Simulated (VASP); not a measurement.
# BaGaTe6: results and run times by method

The system is a crystal of composition BaGaTe6. A run at the PBE0 level (8 atoms, 2×2×2 k mesh) needed 20 min in VASP, with 1 MPI rank on an AMD EPYC (Zen 5).

Cell: 8 atoms, space group R-3m, edges of 6.144 Å, angles of 98°, 28.07 Å³ per atom. Single points with forces and stress, computed with VASP 6.6.1. Settings: no spin polarisation.

| Method | Basis | k mesh | Gap (eV) | Pressure (GPa) | Largest force (eV/Å) | Wall time | Hardware | Notes |
| --- | --- | --- | --- | --- | --- | --- | --- | --- |
| PBE | PAW (Ba_sv, Ga_d, Te), 500 eV | 6×6×6 | none | 29.5 | 9.149 | 4.2 min | 1 MPI rank, AMD EPYC (Zen 5) |  |
| revPBE | PAW (Ba_sv, Ga_d, Te), 500 eV | 3×3×3 | none | 30.6 | 9.124 | 63 s | 1 MPI rank, Intel Xeon Platinum 8481C (Sapphire Rapids) | also fields on a grid |
| PBE0 | PAW (Ba_sv, Ga_d, Te), 400 eV | 2×2×2 | none | 26.3 | 9.175 | 20 min | 1 MPI rank, AMD EPYC (Zen 5) | also fields on a grid |

No ratio to PBE is drawn for PBE0, since the runs differ in settings. The forces show that the atoms are well away from equilibrium. The time of PBE0 includes a first step with PBE, which took 33 s.

Each step of the PBE0 run was launched with `mpirun -np 1 vasp_std > vasp.out`.

Each time is the wall time of a single run on a shared host, where other jobs can slow it. The 2×2×2 mesh is coarse, and a denser one would cost more. Results belong to these settings; their convergence is not shown here.
